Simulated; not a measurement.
# What PBE and CCSD(T) cost for C2H4OSi

C2H4OSi has 8 atoms, and is taken here as neutral and with spin multiplicity 1. A run at the CCSD(T)/def2-TZVPP level (191 basis functions) finished in 39 s, on 2 threads of an Intel Xeon Platinum 8259CL (Cascade Lake).

Neighbour distances include: Si–O 2.09 Å, Si–C 1.86 Å, C–O 1.46 Å, C–C 1.32 Å. Single points, run with an electronic-structure code. Settings: def2-TZVPP (191 functions). Each run used 2 threads of an Intel Xeon Platinum 8259CL (Cascade Lake).

| Method | Energy (hartree) | Correlation energy (hartree) | HOMO–LUMO gap (eV) | Wall time | Notes |
| --- | --- | --- | --- | --- | --- |
| PBE-D4 | −442.98262 | – | – | 1.9 s |  |
| r²SCAN-D4 | −443.19241 | – | – | 3.5 s |  |
| B3LYP-D4 | −443.34059 | – | – | 2.6 s |  |
| PBE0-D4 | −443.01028 | – | 4.88 | 2.7 s |  |
| ωB97M-V | −443.23055 | – | – | 7.5 s |  |
| CCSD(T) | −442.55656 | −0.73115 | – | 39 s | 8 frozen orbitals |

On like hardware and at like settings, r²SCAN-D4 took about 1.9 times as long as PBE-D4, ωB97M-V about 4.1 times and CCSD(T) about 21 times.

The CCSD(T) run was launched with `dft run in.yaml --threads 2 --pin off --events-out ev --progress --plain --max-ram 4352MiB`.

Each time is the wall time of a single run on a shared host, where other jobs can slow it. The program was a development build of December 2026, and later builds may differ in speed. Unless noted, its times include a search for a lower state from other starts. Results belong to these settings; their convergence is not shown here.
